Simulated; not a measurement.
# What PBE and CCSD(T) cost for Be3S2

Be3S2 has 5 atoms, and is taken here as neutral and with spin multiplicity 3, which need not be its ground state. A run at the CCSD(T)/def2-TZVPP level (141 basis functions) finished in 40 s, on 4 threads of an Arm Neoverse V2, building on an earlier run. Every run below took under a minute.

Neighbour distances: Be–S 1.89 to 1.93 Å, Be–Be 2.17 Å. Single points, computed with an electronic-structure code. Settings: unrestricted; no search from other starts. Hardware for each run: 4 threads of an Arm Neoverse V2.

| Method | Basis | Energy (hartree) | Correlation energy (hartree) | Wall time | Notes |
| --- | --- | --- | --- | --- | --- |
| PBE-D4 | def2-TZVP (131 functions) | −840.27181 | – | 1.5 s | started from an earlier run |
| revPBE-D4 | def2-TZVP (131 functions) | −840.56079 | – | 1.5 s | started from an earlier run |
| r²SCAN-D4 | def2-TZVP (131 functions) | −840.62313 | – | 3.9 s | started from an earlier run |
| HF | STO-3G (33 functions) | −829.77372 | – | 0.25 s |  |
| B3LYP-D4 | def2-TZVP (131 functions) | −840.74743 | – | 2.2 s | started from an earlier run |
| PBE0-D4 | def2-TZVP (131 functions) | −840.34691 | – | 2.0 s | started from an earlier run |
| ωB97M-V | def2-TZVP (131 functions) | −840.61819 | – | 7.5 s | started from an earlier run |
| B2PLYP | def2-TZVP (131 functions) | −840.39715 | – | 2.6 s | 10 frozen orbitals; started from an earlier run |
| MP2 | def2-TZVP (131 functions) | −839.56335 | −0.51409 | 1.2 s | 10 frozen orbitals; started from an earlier run |
| RPA@PBE | def2-TZVP (131 functions) | −839.93069 | −0.92711 | 2.4 s | 10 frozen orbitals; started from an earlier run |
| CCSD(T) | def2-TZVPP (141 functions) | −839.64081 | −0.59150 | 40 s | 10 frozen orbitals; started from an earlier run |

No ratio to PBE-D4/def2-TZVP is drawn for the higher levels, because of different settings or a start from an earlier run.

The CCSD(T)/def2-TZVPP run was launched with `dft run in.yaml --threads 4 --pin off --events-out ev --progress --plain --max-ram 3916MiB`.

Times are wall-clock times, each measured once on a host shared with other jobs, which makes it rough. The program was a development build of December 2026, and later builds may differ in speed. Results belong to these settings; their convergence is not shown here.
